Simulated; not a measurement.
# Timings for In15CP16: PBE, HSE06 and more

The system is a supercell of composition In15CP16 with a charge of −1 per cell. A run at the HSE06 level (32 atoms, 1×1×1 shifted k mesh) needed 26 s, on 8 threads of an Intel Xeon 6975P-C (Granite Rapids), building on an earlier run. Every run below took under a minute.

Cell: 32 atoms, edges of 10.233 Å, angles of 109.5°, 25.78 Å³ per atom. Single points with forces, computed with an electronic-structure code. Settings: a 1×1×1 shifted k mesh; no spin polarisation. Each run used 8 threads of an Intel Xeon 6975P-C (Granite Rapids).
- PBE (plane waves to 550 eV with PAW (an earlier set)): 3.7 s; gap 0.72 eV, largest force 0.015 eV/Å
- r²SCAN (plane waves to 500 eV with PAW (an earlier set)): 4.4 s; gap 0.84 eV, largest force 0.202 eV/Å
- HSE06 (plane waves to 420 eV with PAW (an earlier set); started from an earlier run; also populations and analysis of states): 26 s; largest force 0.122 eV/Å

No ratio to PBE is drawn for r²SCAN or HSE06, since the runs differ in settings. At one k point in this cell, the results of HSE06 may be off.

The HSE06 run was launched with `dft run input.yaml --threads 8 --pin off --max-ram 19783MiB --backend cpu --events-out ev --progress --plain --runs-dir out`.

Each time is the wall time of a single run on a host shared with other jobs, which makes it rough. The program was a development build of December 2026, and later builds may differ in speed. Gaps lie between the cell's highest filled and lowest empty level on the k mesh. The 1×1×1 mesh is coarse, and a denser one would cost more. The results hold for the settings shown, and need not be converged.
